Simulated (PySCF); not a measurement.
Timings for N2H7Cl: CAM-B3LYP and PBE0

N2H7Cl has 10 atoms, and is taken here as neutral and with spin multiplicity 1. An NMR calculation at the PBE0/pcSseg-2 level (213 basis functions) took 29 s in PySCF, on 1 thread of an Arm Neoverse N1. Every run below took under a minute.

Neighbour distances: N–H 1.01 to 1.17 Å. No bond of normal length joins Cl, NH4 and NH3, which come within 1.69 Å. NMR calculation with field gradients, run with PySCF 2.14.0 (with in-house routines). Settings: pcSseg-2 (213 functions); density fitting. PBE0 took 29 s on 1 thread of an Arm Neoverse N1. Result: mean H shielding 25.77 ppm, HOMO–LUMO gap 6.49 eV.

Another geometry was used too. Neighbour distances: N–H 1.02 to 1.14 Å. No bond of normal length joins NH4, NH3 and Cl, which come within 1.74 Å. TDDFT calculation with polarisability, computed with PySCF 2.14.0 (with in-house routines). Settings: def2-SVPD (123 functions); density fitting. CAM-B3LYP (6 singlets and 2 triplets) took 9.9 s on 1 thread of an Arm Neoverse V1. Result: lowest singlet excitation 6.18 eV, HOMO–LUMO gap 8.69 eV.

Each time is the wall time of a single run on a shared host, where other jobs can slow it. The results hold for the settings shown, and need not be converged.
